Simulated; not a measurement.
# The cost of calculations on AlN2H4Cl

AlN2H4Cl has 8 atoms, and is taken here with a charge of −1 and with spin multiplicity 2. A run at the PBE0/def2-TZVPD level (199 basis functions) took 8.1 s, on 2 threads of an Intel Xeon Platinum 8375C (Ice Lake). Every run below took under ten seconds.

Neighbour distances: Al–Cl 2.10 Å, Al–N 1.76 Å, N–H 1.01 Å. Single point with forces, computed with an electronic-structure code. Settings: cc-pVTZ (184 functions); restricted open-shell; density fitting. B3LYP-D4 took 7.0 s on 4 threads of an Arm Neoverse V1. Result: energy −814.77188 hartree.

Another geometry was used too. Neighbour distances: Al–Cl 2.11 Å, Al–N 1.76 Å, N–H 1.01 Å. Single point, computed with an electronic-structure code. Settings: def2-TZVPD (199 functions); unrestricted; no search from other starts. PBE0 took 8.1 s on 2 threads of an Intel Xeon Platinum 8375C (Ice Lake). Result: energy −814.36001 hartree.

The PBE0/def2-TZVPD run was launched with `dft run input.yaml --threads 2 --pin off --max-ram 5220MiB --events-out events.jsonl --progress --plain --runs-dir runs`.

Each time is the wall time of a single run on a shared host, where other jobs can slow it. The program was a development build of December 2026, and later builds may differ in speed. Unless noted, its times include a search for a lower state from other starts. The results hold for the settings shown, and need not be converged.
